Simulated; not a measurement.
# How long does CCSD(T) take for CH4GaO?

CH4GaO (SMILES C[OH+][Ga]) has 7 atoms, and is taken here with a charge of +1 and with spin multiplicity 1. A run at the CCSD(T)/def2-TZVP level (134 basis functions) finished in 15 s, on 2 threads of an Intel Xeon Platinum 8259CL (Cascade Lake). Every run below took under a minute.

Neighbour distances: Ga–O 2.17 Å, C–O 1.47 Å, O–H 0.97 Å, C–H 1.09 Å. Single points, run with an electronic-structure code. Hardware for each run: 2 threads of an Intel Xeon Platinum 8259CL (Cascade Lake).

| Method | Basis | Energy (hartree) | Correlation energy (hartree) | HOMO–LUMO gap (eV) | Wall time | Notes |
| --- | --- | --- | --- | --- | --- | --- |
| PBE0 | def2-TZVPD (167 functions) | −2040.01877 | – | 7.11 | 3.6 s | also forces |
| CCSD(T) | def2-TZVP (134 functions) | −2038.78554 | −0.63358 | – | 15 s | 11 frozen orbitals |

No ratio is drawn from the two times, since the runs differ in settings.

Another geometry was used too. Neighbour distances: Ga–O 2.20 Å, C–O 1.45 Å, O–H 0.97 Å, C–H 1.09 Å. Single point, run with an electronic-structure code. Settings: def2-SVP (80 functions); no search from other starts. r²SCAN-D4 took 5.2 s on 2 threads of an Intel Xeon Platinum 8259CL (Cascade Lake). Result: energy −2039.94211 hartree.

The CCSD(T)/def2-TZVP run was launched with `dft run input.yaml --threads 2 --pin off --max-ram 4350MiB --events-out events.jsonl --progress --plain --runs-dir runs`.

Times are wall-clock times, each measured once on a shared host, where other jobs can slow it. The times of the program are those of a development build of December 2026. Unless noted, its times include a search for a lower state from other starts. Results belong to these settings; their convergence is not shown here.
